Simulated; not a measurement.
# How long does B2PLYP take for C2P?

C2P (SMILES [C]=C=[P]) has 3 atoms, and is taken here as neutral and with spin multiplicity 2. A geometry optimisation at the B2PLYP/def2-TZVPP level (104 basis functions) needed 19 s, on 2 threads of an Intel Xeon 6975P-C (Granite Rapids). Every run below took under a minute.

Neighbour distances at the start: C–P 1.60 Å, C–C 1.30 Å. Geometry optimisations, computed with an electronic-structure code. Settings: def2-TZVPP (104 functions); unrestricted. Each one ran with 2 threads of an Intel Xeon 6975P-C (Granite Rapids).

| Method | Energy (hartree) | Dipole (D) | Wall time | Notes |
| --- | --- | --- | --- | --- |
| PBE-D4 | −417.15442 | 3.34 | 9.6 s |  |
| r²SCAN-D4 | −417.33089 | 3.34 | 24 s |  |
| B3LYP-D4 | −417.43038 | 3.42 | 6.5 s |  |
| B2PLYP | −417.21905 | – | 19 s | 7 frozen orbitals |

No ratio to PBE-D4 is drawn for r²SCAN-D4, B3LYP-D4 or B2PLYP, because of possibly different numbers of steps.

Neighbour distances: C–P 1.60 Å, C–C 1.30 Å. Single points, run with an electronic-structure code. Settings: def2-TZVPPD; unrestricted. Each one ran with 4 threads of an Intel Xeon Platinum 8259CL (Cascade Lake).

| Method | Energy (hartree) | Correlation energy (hartree) | Wall time | Notes |
| --- | --- | --- | --- | --- |
| PBE-D4 | −417.15454 | – | 4.4 s |  |
| CCSD(T) | −416.77583 | −0.42751 | 14 s | 7 frozen orbitals |

No cost ratio is given, since the runs differ in settings. ⟨S²⟩ of the unrestricted determinant reaches 1.38, against 0.75 for a pure spin state. The T1 diagnostic reaches 0.082, so coupled cluster is less dependable here than usual.

The B2PLYP/def2-TZVPP run was launched with `dft run input.yaml --threads 2 --pin off --max-ram 5120MiB --backend cpu --events-out ev --progress --plain --runs-dir out`.

Times are wall-clock times, each measured once on a shared host, where other jobs can slow it. The times of the program are those of a development build of December 2026. Unless noted, its times include a search for a lower state from other starts. Results belong to these settings; their convergence is not shown here.
